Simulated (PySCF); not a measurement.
# C6H4O2: results and run times by method

C6H4O2 (SMILES C#CC1=C(C(=O)O)C1) has 12 atoms, and is taken here as neutral and with spin multiplicity 1. An NMR calculation at the PBE0/pcSseg-1 level (156 basis functions) finished in 15 s in PySCF, on 1 thread of an Intel Xeon at 2.6 GHz. Every run below took under a minute.

Neighbour distances: C–O 1.21 to 1.35 Å, C–C 1.21 to 1.51 Å, O–H 0.97 Å, C–H 1.05 to 1.08 Å. NMR calculations, run with PySCF 2.14.0 (with in-house routines). Settings: density fitting. Hardware for each run: 1 thread of an Intel Xeon at 2.6 GHz.

| Method | Basis | Mean C shielding (ppm) | Mean H shielding (ppm) | HOMO–LUMO gap (eV) | Wall time | Notes |
| --- | --- | --- | --- | --- | --- | --- |
| OLYP | 3-21G (80 functions) | 118.8 | 29.38 | 3.24 | 5.1 s | continuum solvent, chloroform |
| PBE0 | pcSseg-1 (156 functions) | 82.0 | 28.02 | 4.93 | 15 s |  |

No cost ratio is given, since the runs differ in settings.

Times are wall-clock times, each measured once on a host shared with other jobs, which makes it rough. The results hold for the settings shown, and need not be converged.
